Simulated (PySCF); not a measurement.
# C4H4Br at 2 levels of theory: results, times and hardware

C4H4Br (SMILES C[c+]1cc1Br) has 9 atoms, and is taken here with a charge of +1 and with spin multiplicity 1. An NMR calculation at the PBE0/cc-pVTZ level (219 basis functions) finished in 18 s in PySCF, on 1 thread of an Arm Neoverse V1. Every run below took under a minute.

Neighbour distances: C–Br 1.80 Å, C–C 1.38 to 1.43 Å, C–H 1.07 to 1.10 Å. NMR calculations with field gradients, computed with PySCF 2.14.0 (with in-house routines). Settings: density fitting. Each run used 1 thread of an Arm Neoverse V1.

| Method | Basis | Mean C shielding (ppm) | Mean H shielding (ppm) | HOMO–LUMO gap (eV) | Wall time | Notes |
| --- | --- | --- | --- | --- | --- | --- |
| BLYP | pcSseg-1 (129 functions) | 30.3 | 26.56 | 4.52 | 9.6 s | continuum solvent, cyclohexane; also a triplet excitation |
| PBE0 | cc-pVTZ (219 functions) | 44.3 | 26.59 | 6.78 | 18 s |  |

No ratio is drawn from the two times, since the runs differ in settings.

Each time is the wall time of a single run on a host shared with other jobs, which makes it rough. Results belong to these settings; their convergence is not shown here.
